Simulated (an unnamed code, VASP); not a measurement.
BaS: results and run times by method

The system is a crystal of composition BaS. A run at the HSE06 level (2 atoms, 6×6×4 k mesh) needed 16 min in VASP, on one NVIDIA H100 GPU and 1 MPI rank on an AMD EPYC 7R13 (Zen 3).

Cell: 2 atoms, space group P-6m2, edges of 4.366, 4.366 and 3.978 Å, angles of 90°, 90° and 120°, 32.83 Å³ per atom. Single points with forces and stress, run with VASP 6.6.1. Settings: plane waves to 520 eV with PAW (Ba_sv, S); no spin polarisation.

Method  k mesh  Gap (eV)  Pressure (GPa)  Wall time  Hardware                                             Notes
PBE     6×6×8   1.97      0.6             13 s       1 MPI rank, Intel Xeon 6975P-C (Granite Rapids)
r²SCAN  6×6×8   2.34      0.5             55 s       1 MPI rank, Intel Xeon 6975P-C (Granite Rapids)      also fields on a grid
HSE06   6×6×4   2.91      0.1             16 min     1 × NVIDIA H100 + 1 MPI rank, AMD EPYC 7R13 (Zen 3)

No ratio to PBE is drawn for r²SCAN or HSE06, since the runs differ in hardware or settings. The gap is 0.37 eV wider with r²SCAN than with PBE. The times of r²SCAN and HSE06 include a first step with PBE, which took 11 s and 17 s.

The cell is the same as above. Single points, run with the unnamed code. Settings: no spin polarisation. Hardware for each run: 1 thread of an Arm Neoverse V2.

Method  Basis        k mesh  Gap (eV)  Pressure (GPa)  Notes
PBE     PAW, 420 eV  6×6×8   2.04      0.0             also forces, stress, bands on a path, DOS, Bader charges, populations and fields on a grid
r²SCAN  PAW, 500 eV  6×6×8   2.40      –               started from an earlier run; also analysis of states
HSE06   PAW, 420 eV  6×6×4   2.97      −0.4            also forces, stress, bands on a path, DOS, populations and fields on a grid

No ratio to PBE is drawn for r²SCAN or HSE06, since the runs differ in settings.

Starting cell: 2 atoms, space group P-6m2, edges of 4.295, 4.295 and 3.932 Å, angles of 90°, 90° and 120°, 31.41 Å³ per atom. Relaxation at fixed volume, run with the unnamed code. Settings: plane waves to 500 eV with PAW; a 6×6×6 k mesh; no spin polarisation. r²SCAN result: gap 2.35 eV.

Each step of the HSE06 (VASP) run was launched with:
    mpirun -np 1 vasp_std > vasp.out

Times are wall-clock times, each measured once on a host shared with other jobs, which makes it rough. Other jobs may have used the GPU too. Gaps are read on the k mesh, which can miss the band edges. The results hold for the settings shown, and need not be converged.
